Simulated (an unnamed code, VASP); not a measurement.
# MgIn2Se2I2 at 4 levels of theory: results, times and hardware

The system is an interface cell of composition MgIn2Se2I2. A run at the HSE06 level (7 atoms, 6×6×1 k mesh) needed 3.0 min in the unnamed code, on 2 threads of an Arm Neoverse V2.

Cell: 7 atoms, edges of 4.031, 4.031 and 26.960 Å, angles of 90°, 90° and 120°. Single points with fields on a grid, run with the unnamed code. Each one ran with 2 threads of an Arm Neoverse V2.
- PBEsol+SOC (plane waves to 420 eV with fully relativistic PAW; 12×12×1 mesh; noncollinear spin; also forces): 3.8 min; gap 1.38 eV, largest force 0.059 eV/Å
- HSE06 (plane waves to 420 eV with PAW (an earlier set); 6×6×1 mesh; no spin polarisation): 3.0 min; gap 2.29 eV

No ratio is drawn from the two times, since the runs differ in settings.

Another structure of this composition: 7 atoms, edges of 4.082, 4.082 and 26.960 Å, angles of 90°, 90° and 120°. Single points with forces and stress, computed with VASP 6.6.1. Settings: a 12×12×1 k mesh; no spin polarisation.
- PBEsol (plane waves to 520 eV with PAW (I, In_d, Mg, Se)): gap 1.22 eV, largest force 0.090 eV/Å
- r²SCAN+rVV10 (plane waves to 580 eV with PAW (I, In_d, Mg, Se)): gap 1.67 eV, largest force 0.029 eV/Å

The HSE06 run was launched with `dft run input.yaml --threads 2 --pin off --max-ram 5120MiB --backend cpu --events-out ev --progress --plain --runs-dir out`.

Each time is the wall time of a single run on a host shared with other jobs, which makes it rough. The times of the unnamed code are those of a development build of December 2026. With spin, its times can include a search for a lower state. Gaps lie between the cell's highest filled and lowest empty level on the k mesh. The results hold for the settings shown, and need not be converged.
